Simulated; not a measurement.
What HF and r²SCAN cost for C5H11B

C5H11B (SMILES BC=CCCC) has 17 atoms, and is taken here as neutral and with spin multiplicity 1. A run at the r²SCAN-D4/def2-SVP level (139 basis functions) finished in 1.3 s, on 4 threads of an Arm Neoverse V2. Every run below took under ten seconds.

Neighbour distances: C–C 1.34 to 1.53 Å, B–C 1.54 Å, C–H 1.08 to 1.09 Å, B–H 1.17 Å. Single points, run with an electronic-structure code. Each run used 4 threads of an Arm Neoverse V2.

Method     Basis                     Energy (hartree)  Wall time  Notes
r²SCAN-D4  def2-SVP (139 functions)  −221.65351        1.3 s      no search from other starts
HF         STO-3G (41 functions)     −217.77345        0.12 s

No cost ratio is given, since the runs differ in settings.

The r²SCAN-D4/def2-SVP run was launched with:
    dft run input.yaml --threads 4 --pin off --max-ram 7830MiB --events-out events.jsonl --progress --plain --runs-dir runs

Times are wall-clock times, each measured once on a shared host, where other jobs can slow it. The program was a development build of December 2026, and later builds may differ in speed. Unless noted, its times include a search for a lower state from other starts. The results hold for the settings shown, and need not be converged.
